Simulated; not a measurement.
# CH5BOSSi: results and run times by method

CH5BOSSi (SMILES BOC([SiH3])=S) has 10 atoms, and is taken here as neutral and with spin multiplicity 1. A run at the CCSD(T)/def2-TZVPP level (247 basis functions) finished in 2.0 min, on 4 threads of an Arm Neoverse V1.

Neighbour distances include: C–S 1.61 Å, Si–C 1.91 Å, C–O 1.36 Å, B–O 1.36 Å. Single points, run with an electronic-structure code. Each one ran with 4 threads of an Arm Neoverse V1.

| Method | Basis | Energy (hartree) | Correlation energy (hartree) | HOMO–LUMO gap (eV) | Dipole (D) | Wall time | Notes |
| --- | --- | --- | --- | --- | --- | --- | --- |
| BLYP-D4 | def2-TZVPP (247 functions) | −828.91539 | – | 2.13 | – | 2.3 s |  |
| revPBE-D4 | def2-TZVPP (247 functions) | −828.78925 | – | 2.15 | – | 2.2 s |  |
| B97M-V | def2-TZVPP (247 functions) | −828.75197 | – | 2.58 | – | 11 s |  |
| r²SCAN-D4 | def2-TZVPP (247 functions) | −828.80886 | – | 2.47 | 1.98 | 5.5 s | also forces |
| HF | def2-mTZVP (121 functions) | −826.82989 | – | – | 2.77 | 0.95 s | no search from other starts; also forces |
| BHLYP-D4 | def2-TZVPP (247 functions) | −828.87611 | – | 6.36 | – | 3.4 s |  |
| HSE06-D4 | def2-TZVPP (247 functions) | −828.49515 | – | 3.45 | – | 3.5 s |  |
| PBE0-D4 | def2-TZVPP (247 functions) | −828.51702 | – | 4.23 | – | 3.1 s |  |
| B2PLYP | def2-TZVPP (247 functions) | −828.58419 | – | – | – | 7.0 s | 13 frozen orbitals |
| MP2 | def2-QZVPP (461 functions) | −827.73687 | −0.84612 | – | – | 24 s | 13 frozen orbitals |
| RPA@PBE | def2-TZVPP (247 functions) | −828.13116 | −1.33610 | – | – | 5.5 s | 13 frozen orbitals |
| CCSD(T) | def2-TZVPP (247 functions) | −827.73679 | −0.87295 | – | – | 2.0 min | 13 frozen orbitals |

On like hardware and at like settings, B2PLYP/def2-TZVPP took about 3.1 times as long as BLYP-D4/def2-TZVPP, RPA@PBE/def2-TZVPP about 2.4 times and CCSD(T)/def2-TZVPP about 52 times. No ratio to BLYP-D4/def2-TZVPP is drawn for r²SCAN-D4/def2-TZVPP or MP2/def2-QZVPP, since the runs differ in settings.

The CCSD(T)/def2-TZVPP run was launched with `dft run in.yaml --threads 4 --pin off --events-out ev --progress --plain --max-ram 10444MiB`.

Times are wall-clock times, each measured once on a host shared with other jobs, which makes it rough. The program was a development build of December 2026, and later builds may differ in speed. Unless noted, its times include a search for a lower state from other starts. The results hold for the settings shown, and need not be converged.
